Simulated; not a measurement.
# C10H8: results and run times by method

C10H8 has 18 atoms, and is taken here with a charge of −1 and with spin multiplicity 2. A run at the B3LYP-D4/def2-TZVPPD level (506 basis functions) took 39 s, on 8 threads of an Intel Xeon Platinum 8375C (Ice Lake). Every run below took under five minutes.

Neighbour distances: C–C 1.37 to 1.44 Å, C–H 1.08 to 1.09 Å. Single points, computed with an electronic-structure code. Settings: def2-TZVPPD (506 functions); unrestricted. Each one ran with 8 threads of an Intel Xeon Platinum 8375C (Ice Lake).
- LDA: 16 s; energy −382.45599 hartree
- PBE-D4: 28 s; energy −385.52306 hartree
- r²SCAN-D4: 37 s; energy −385.78332 hartree
- B3LYP-D4: 39 s; energy −386.04451 hartree
- PBE0-D4: 32 s; energy −385.55342 hartree
- ωB97M-V: 85 s; energy −385.83620 hartree

No ratio to PBE-D4 is drawn for the higher levels, because of searches for a lower state.

The B3LYP-D4 run was launched with `dft run input.yaml --threads 8 --pin off --max-ram 22528MiB --backend cpu --events-out ev --progress --plain --runs-dir out`.

Each time is the wall time of a single run on a host shared with other jobs, which makes it rough. The times of the program are those of a development build of December 2026. Unless noted, its times include a search for a lower state from other starts. The results hold for the settings shown, and need not be converged.
